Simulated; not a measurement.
# What PBE and PBE0 cost for H5O2

H5O2 (SMILES O.[OH3+]) has 7 atoms, and is taken here with a charge of +1 and with spin multiplicity 1. A geometry optimisation at the PBE0-D4/def2-SVPD level (86 basis functions) took 5.2 s, on 1 thread of an Arm Neoverse V2. Every run below took under ten seconds.

Neighbour distances at the start: O–H 0.96 to 1.11 Å. No bond of normal length joins H3O and H2O, which come within 1.35 Å. Geometry optimisations, computed with an electronic-structure code.

| Method | Basis | Energy (hartree) | Wall time | Hardware | Notes |
| --- | --- | --- | --- | --- | --- |
| PBE-D4 | def2-SVP (53 functions) | −152.90336 | 7.0 s | 2 threads, AMD EPYC 7R43 (Zen 3) |  |
| PBE0-D4 | def2-SVPD (86 functions) | −152.92550 | 5.2 s | 1 thread, Arm Neoverse V2 | no search from other starts |

No cost ratio is given, since the runs differ in hardware and settings.

The PBE0-D4/def2-SVPD run was launched with `dft run input.yaml --threads 1 --pin off --max-ram 2048MiB --backend cpu --events-out ev --progress --plain --runs-dir out`.

Times are wall-clock times, each measured once on a host shared with other jobs, which makes it rough. The times of the program are those of a development build of December 2026. Unless noted, its times include a search for a lower state from other starts. Results belong to these settings; their convergence is not shown here.
